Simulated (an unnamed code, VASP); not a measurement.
# The cost of calculations on PtGeBr6

The system is a crystal of composition PtGeBr6. A relaxation of cell and atoms at the r²SCAN+rVV10 level (8 atoms, 4×4×4 k mesh) finished in 40 min in VASP, with 1 MPI rank on an AMD EPYC (Zen 5).

Starting cell: 8 atoms, space group Fm-3m, edges of 7.277 Å, angles of 60°, 34.06 Å³ per atom. Relaxation of cell and atoms, run with VASP 6.6.1. Settings: plane waves to 550 eV with PAW (Br, Ge_d, Pt); a 4×4×4 k mesh; no spin polarisation. r²SCAN+rVV10 took 40 min with 1 MPI rank on an AMD EPYC (Zen 5). Result: relaxed volume 34.38 Å³/atom, gap 0.38 eV.

The time of r²SCAN+rVV10 includes a first relaxation with PBE, which took 9.8 min.

Starting cell: 8 atoms, space group Fm-3m, edges of 7.670 Å, angles of 60°, 39.88 Å³ per atom. Relaxation of cell and atoms, computed with the unnamed code. Settings: plane waves to 420 eV with PAW; a 4×4×4 k mesh; no spin polarisation; PBE. Result: relaxed volume 36.00 Å³/atom, gap 0.28 eV.

Each step of the r²SCAN+rVV10 run was launched with `mpirun -np 1 vasp_std > vasp.out`.

Each time is the wall time of a single run on a shared host, where other jobs can slow it. The unnamed code was a development build of December 2026. Gaps are read on the k mesh, which can miss the band edges. The results hold for the settings shown, and need not be converged.
